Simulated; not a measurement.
# Timings for CH5AlN: PBE, CCSD(T) and more

CH5AlN has 8 atoms, and is taken here as neutral and with spin multiplicity 2. A run at the CCSD(T)/def2-TZVPP level (174 basis functions) finished in 1.9 min, on 2 threads of an Arm Neoverse V1. Every run below took under five minutes.

Neighbour distances: Al–N 2.25 Å, C–N 1.47 Å, N–H 1.01 Å, C–H 1.09 Å. Single points, computed with an electronic-structure code. Settings: def2-TZVPP (174 functions); unrestricted. Hardware for each run: 2 threads of an Arm Neoverse V1.

| Method | Energy (hartree) | Correlation energy (hartree) | Wall time | Notes |
| --- | --- | --- | --- | --- |
| PBE-D4 | −338.02514 | – | 15 s |  |
| r²SCAN-D4 | −338.19345 | – | 30 s |  |
| B3LYP-D4 | −338.31934 | – | 19 s |  |
| PBE0-D4 | −338.05790 | – | 20 s |  |
| ωB97M-V | −338.21005 | – | 52 s |  |
| CCSD(T) | −337.64830 | −0.50429 | 1.9 min | 7 frozen orbitals |

No ratio to PBE-D4 is drawn for the higher levels, because of different settings or searches for a lower state.

The CCSD(T) run was launched with `dft run in.yaml --threads 2 --pin off --events-out ev --progress --plain --max-ram 4352MiB`.

Each time is the wall time of a single run on a host shared with other jobs, which makes it rough. The times of the program are those of a development build of December 2026. Unless noted, its times include a search for a lower state from other starts. The results hold for the settings shown, and need not be converged.
